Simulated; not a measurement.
# What PBEsol and HSE06 cost for BSi215

The system is a supercell of composition BSi215 with a charge of +1 per cell. A run at the HSE06 level (216 atoms, 1×1×1 shifted k mesh) needed 14 min, on one NVIDIA GB300 GPU and 32 threads of an Arm Neoverse V2.

Cell: 216 atoms, edges of 16.298 Å, angles of 90°, 20.04 Å³ per atom. Single point with forces, populations and analysis of states, computed with an electronic-structure code. Settings: plane waves to 420 eV with PAW; a 1×1×1 shifted k mesh; no spin polarisation; symmetry off. HSE06 took 14 min on one NVIDIA GB300 GPU and 32 threads of an Arm Neoverse V2. Result: largest force 0.178 eV/Å.

At one k point in this cell, the results of HSE06 may be off.

Starting cell: 216 atoms, edges of 16.298 Å, angles of 90°, 20.04 Å³ per atom. Its atoms' positions may differ from those above. Relaxation of the atoms, run with an electronic-structure code. Further output: populations. Settings: plane waves to 420 eV with PAW; a 1×1×1 shifted k mesh; no spin polarisation; symmetry off. PBEsol took 27 s on one NVIDIA GB300 GPU and 32 threads of an Arm Neoverse V2. Result: no gap.

The HSE06 run was launched with `dft run in.yaml --threads 32 --pin off --max-ram 171000MiB --runs-dir r --events-out ev --progress --plain --backend cuda --devices 0,`.

Each time is the wall time of a single run on a host shared with other jobs, which makes it rough. Other jobs may have used the GPU too. The program was a development build of December 2026, and later builds may differ in speed. Results belong to these settings; their convergence is not shown here.
